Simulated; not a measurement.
# What PBE and r²SCAN cost for SnBi2O2

The system is a crystal of composition SnBi2O2. A run at the r²SCAN level (5 atoms, 12×12×12 k mesh) needed 2.0 min, on 1 thread of an Intel Xeon Platinum 8259CL (Cascade Lake). Every run below took under five minutes.

Cell: 5 atoms, space group I4mm, edges of 7.865 Å, angles of 151.8°, 151.8° and 40.3°, 21.72 Å³ per atom. Single points with forces and stress, computed with an electronic-structure code. Settings: a 12×12×12 k mesh; no spin polarisation. Each one ran with 1 thread of an Intel Xeon Platinum 8259CL (Cascade Lake).
- PBE (plane waves to 420 eV with PAW; also bands on a path, DOS, Bader charges, populations and fields on a grid): 4.8 min; no gap, pressure 0.0 GPa, largest force 0.004 eV/Å
- r²SCAN (plane waves to 500 eV with PAW): 2.0 min; no gap, pressure −2.8 GPa, largest force 0.470 eV/Å

No cost ratio is given, since the runs differ in settings.

The r²SCAN run was launched with `dft run input.yaml --threads 1 --pin off --max-ram 2560MiB --backend cpu --events-out ev --progress --plain --runs-dir out`.

Times are wall-clock times, each measured once on a host shared with other jobs, which makes it rough. The times of the program are those of a development build of December 2026. Results belong to these settings; their convergence is not shown here.
